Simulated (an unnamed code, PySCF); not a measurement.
# How long does CCSD(T) take for CH3FSSn?

CH3FSSn (SMILES C[S][Sn][F]) has 7 atoms, and is taken here as neutral and with spin multiplicity 1. A run at the CCSD(T)/def2-SVP level (87 basis functions) took 29 s in the unnamed code, on 1 thread of an Arm Neoverse V2.

Neighbour distances: Sn–S 2.41 Å, Sn–F 1.96 Å, C–S 1.82 Å, C–H 1.09 Å. Single points, run with the unnamed code. Settings: def2-SVP (87 functions); core potential. Each one ran with 1 thread of an Arm Neoverse V2.

| Method | Energy (hartree) | Correlation energy (hartree) | HOMO–LUMO gap (eV) | Wall time | Notes |
| --- | --- | --- | --- | --- | --- |
| BLYP | −751.99671 | – | 2.95 | 6.6 s |  |
| SVWN5 | −749.37677 | – | 2.97 | 4.2 s |  |
| r²SCAN | −752.06815 | – | 3.35 | 14 s |  |
| HF | −749.76015 | – | 9.71 | 2.8 s |  |
| B3LYP | −752.17145 | – | 4.33 | 8.1 s |  |
| PBE0 | −751.80304 | – | 4.77 | 8.1 s |  |
| ωB97M-V | −751.95852 | – | 8.58 | 78 s |  |
| B2PLYP | −751.54272 | – | – | 12 s | 11 frozen orbitals |
| MP2 | −750.31166 | −0.55151 | – | 3.6 s | 11 frozen orbitals |
| CCSD(T) | −750.36595 | −0.60580 | – | 29 s | 11 frozen orbitals |

At the same numerical settings on the same kind of machine, ωB97M-V took about 12 times as long as BLYP, B2PLYP about 1.8 times and MP2 about 0.55 times. A ratio under one can come from fewer iterations or a quieter host. No ratio to BLYP is drawn for CCSD(T), since the runs differ in settings. MP2 gives 91 % of the correlation energy of CCSD(T).

The geometry is the same as above. Single points, computed with PySCF 2.14.0. Each one ran with 1 thread of an Intel Xeon at 2.7 GHz.

| Method | Basis | Energy (hartree) | Correlation energy (hartree) | HOMO–LUMO gap (eV) | Dipole (D) | Notes |
| --- | --- | --- | --- | --- | --- | --- |
| TPSS | def2-TZVP (167 functions) | −752.35553 | – | 3.17 | 0.94 | core potential; also forces |
| PBE0 | def2-TZVP (167 functions) | −752.12358 | – | 4.76 | 1.12 | core potential; also forces |
| CCSD(T) | 3-21G (68 functions) | −6530.56171 | −0.34246 | – | – | 25 frozen orbitals |

The CCSD(T)/def2-SVP run was launched with `dft run input.yaml --threads 1 --pin off --max-ram 2610MiB --events-out events.jsonl --progress --plain --runs-dir runs`.

Times are wall-clock times, each measured once on a host shared with other jobs, which makes it rough. The unnamed code was a development build of December 2026, and later builds may differ in speed. Unless noted, its times include a search for a lower state from other starts. Results belong to these settings; their convergence is not shown here.
